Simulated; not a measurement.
How long does HSE06 take for In4Bi3Sb?

The system is a crystal of composition In4Bi3Sb. A run at the HSE06 level (8 atoms, 4×4×2 k mesh) finished in 84 s, on one NVIDIA H100 GPU and 2 threads of an AMD EPYC 7R13 (Zen 3). Every run below took under five minutes.

Cell: 8 atoms, space group P-4m2, edges of 4.752, 4.752 and 13.361 Å, angles of 90°, 37.71 Å³ per atom. Single points with forces, stress and bands on a path, run with an electronic-structure code. Settings: no spin polarisation.

Method  Basis        k mesh  Gap (eV)  Pressure (GPa)  Largest force (eV/Å)  Wall time  Hardware                                            Notes
PBE     PAW, 420 eV  6×6×2   none      1.4             0.019                 47 s       2 threads, AMD EPYC 7R13 (Zen 3)                    also fields on a grid
r²SCAN  PAW, 500 eV  6×6×2   none      0.0             0.002                 30 s       2 threads, AMD EPYC 7R13 (Zen 3)
HSE06   PAW, 420 eV  4×4×2   0.04      0.0             0.016                 84 s       1 × NVIDIA H100 + 2 threads, AMD EPYC 7R13 (Zen 3)

No ratio to PBE is drawn for r²SCAN or HSE06, since the runs differ in hardware or settings.

Starting cell: 8 atoms, space group P-4m2, edges of 4.821, 4.821 and 13.530 Å, angles of 90°, 39.31 Å³ per atom. Relaxation of cell and atoms, run with an electronic-structure code. Settings: plane waves to 500 eV with PAW; a 6×6×2 k mesh; no spin polarisation. r²SCAN took 2.2 min on 2 threads of an AMD EPYC 7R13 (Zen 3). Result: relaxed volume 37.71 Å³/atom, no gap.

The r²SCAN (relaxation) run was launched with:
    dft run input.yaml --threads 2 --pin off --max-ram 29491MiB --backend cpu --events-out ev --progress --plain --runs-dir out

Each time is the wall time of a single run on a shared host, where other jobs can slow it. Other jobs may have used the GPU too. The times of the program are those of a development build of December 2026. Gaps are read on the k mesh, which can miss the band edges. Results belong to these settings; their convergence is not shown here.
